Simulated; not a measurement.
In32HO47 at 3 levels of theory: results, times and hardware

The system is a supercell of composition In32HO47 with a charge of +1 per cell. A run at the HSE06 level (80 atoms, 1×1×1 k mesh) needed 8.6 s, on one NVIDIA H100 GPU and 4 threads of an AMD EPYC 7R13 (Zen 3), building on an earlier run.

Cell: 80 atoms, edges of 10.289 Å, angles of 90°, 13.61 Å³ per atom. Single points with forces, run with an electronic-structure code. Settings: no spin polarisation. Each one ran with one NVIDIA H100 GPU and 4 threads of an AMD EPYC 7R13 (Zen 3).

Method  Basis                         k mesh         Gap (eV)  Largest force (eV/Å)  Wall time  Notes
PBE     PAW (an earlier set), 420 eV  2×2×2 shifted  2.09      0.291                 9.2 s      started from an earlier run; also populations and analysis of states
r²SCAN  PAW (an earlier set), 500 eV  1×1×1          1.68      0.122                 3.2 s
HSE06   PAW (an earlier set), 420 eV  1×1×1          2.63      0.172                 8.6 s      started from an earlier run; also populations and analysis of states

No ratio to PBE is drawn for r²SCAN or HSE06, since the runs differ in settings.

Each time is the wall time of a single run on a host shared with other jobs, which makes it rough. Other jobs may have used the GPU too. The times of the program are those of a development build of December 2026. Gaps lie between the cell's highest filled and lowest empty level on the k mesh. The results hold for the settings shown, and need not be converged.
